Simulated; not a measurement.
# Timings for C6H6S: r²SCAN, CCSD(T) and more

C6H6S (SMILES C#CC(C=C)=CS) has 13 atoms, and is taken here as neutral and with spin multiplicity 1. A run at the CCSD(T)/def2-SVP level (132 basis functions) needed 43 s, on 2 threads of an Arm Neoverse V1. Every run below took under a minute.

Neighbour distances: C–S 1.73 Å, C–C 1.22 to 1.46 Å, S–H 1.36 Å, C–H 1.07 to 1.10 Å. Single points, run with an electronic-structure code. Each run used 2 threads of an Arm Neoverse V1.
- MP2 (def2-TZVPP, 312 functions; 11 frozen orbitals): 19 s; energy −629.34017 hartree, correlation energy −1.12077 hartree
- CCSD(T) (def2-SVP, 132 functions; 11 frozen orbitals): 43 s; energy −628.83532 hartree, correlation energy −1.01064 hartree

No ratio is drawn from the two times, since the runs differ in settings.

Another geometry was used too. Neighbour distances: C–S 1.74 Å, C–C 1.20 to 1.45 Å, S–H 1.33 Å, C–H 1.05 to 1.08 Å. Single point, run with an electronic-structure code. Settings: def2-SVP (132 functions); no search from other starts. r²SCAN-D4 took 3.9 s on 2 threads of an Arm Neoverse V1. Result: energy −629.86764 hartree, HOMO–LUMO gap 3.40 eV.

The CCSD(T)/def2-SVP run was launched with `dft run input.yaml --threads 2 --pin off --max-ram 5220MiB --events-out events.jsonl --progress --plain --runs-dir runs`.

Times are wall-clock times, each measured once on a shared host, where other jobs can slow it. The times of the program are those of a development build of December 2026. Unless noted, its times include a search for a lower state from other starts. The results hold for the settings shown, and need not be converged.
